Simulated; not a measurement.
# C2H8NSi: results and run times by method

C2H8NSi has 12 atoms, and is taken here as neutral and with spin multiplicity 2. A run at the CCSD(T)/def2-TZVPP level (247 basis functions) finished in 3.7 s, on one NVIDIA H100 GPU and 11 threads of an AMD EPYC 7R13 (Zen 3). Every run below took under a minute.

Neighbour distances: Si–N 1.74 Å, C–N 1.38 to 1.45 Å, Si–H 1.48 to 1.49 Å, C–H 1.08 to 1.10 Å. The geometry need not be a minimum. Single points, run with an electronic-structure code. Settings: unrestricted.

| Method | Basis | Energy (hartree) | Correlation energy (hartree) | Wall time | Hardware | Notes |
| --- | --- | --- | --- | --- | --- | --- |
| LDA | def2-TZVPP (247 functions) | −422.88452 | – | 0.95 s | 11 threads, AMD EPYC 7R13 (Zen 3) |  |
| PBE-D4 | def2-TZVPP (247 functions) | −424.94881 | – | 1.4 s | 11 threads, AMD EPYC 7R13 (Zen 3) |  |
| B97M-V | def2-TZVPP (247 functions) | −425.19404 | – | 3.7 s | 11 threads, AMD EPYC 7R13 (Zen 3) |  |
| r²SCAN-D4 | def2-TZVPP (247 functions) | −425.17221 | – | 2.1 s | 11 threads, AMD EPYC 7R13 (Zen 3) |  |
| B3LYP-D4 | def2-TZVPP (247 functions) | −425.32450 | – | 1.8 s | 11 threads, AMD EPYC 7R13 (Zen 3) |  |
| PBE0-D4 | def2-TZVPP (247 functions) | −424.99716 | – | 1.9 s | 11 threads, AMD EPYC 7R13 (Zen 3) |  |
| ωB97M-V | def2-TZVPP (247 functions) | −425.17869 | – | 3.8 s | 11 threads, AMD EPYC 7R13 (Zen 3) |  |
| B2PLYP | def2-TZVPP (247 functions) | −425.03406 | – | 2.4 s | 11 threads, AMD EPYC 7R13 (Zen 3) | 8 frozen orbitals |
| MP2 | def2-QZVPP (481 functions) | −424.52660 | −0.70981 | 3.1 s | 1 × NVIDIA H100 + 11 threads, AMD EPYC 7R13 (Zen 3) | 8 frozen orbitals |
| RPA@PBE | def2-TZVPP (247 functions) | −424.91593 | −1.16660 | 2.8 s | 11 threads, AMD EPYC 7R13 (Zen 3) | 8 frozen orbitals |
| CCSD(T) | def2-TZVPP (247 functions) | −424.54484 | −0.74407 | 3.7 s | 1 × NVIDIA H100 + 11 threads, AMD EPYC 7R13 (Zen 3) | 8 frozen orbitals |

No ratio to PBE-D4/def2-TZVPP is drawn for the higher levels, because of different hardware or settings or searches for a lower state.

Neighbour distances at the start: Si–N 1.74 Å, C–N 1.38 to 1.45 Å, Si–H 1.48 to 1.49 Å, C–H 1.08 to 1.10 Å. Geometry optimisation, run with an electronic-structure code. Settings: def2-TZVP (178 functions); unrestricted. PBE0-D4 took 12 s on one NVIDIA H100 GPU and 4 threads of an AMD EPYC 7R13 (Zen 3). Result: energy −424.99490 hartree, dipole 0.98 D.

The CCSD(T)/def2-TZVPP run was launched with `dft run in.yaml --threads 11 --pin off --events-out ev --progress --plain --max-ram 174080MiB --backend cuda --devices 0, --max-vram 75GiB`.

Each time is the wall time of a single run on a host shared with other jobs, which makes it rough. Other jobs may have used the GPU too. The times of the program are those of a development build of December 2026. Unless noted, its times include a search for a lower state from other starts. Results belong to these settings; their convergence is not shown here.
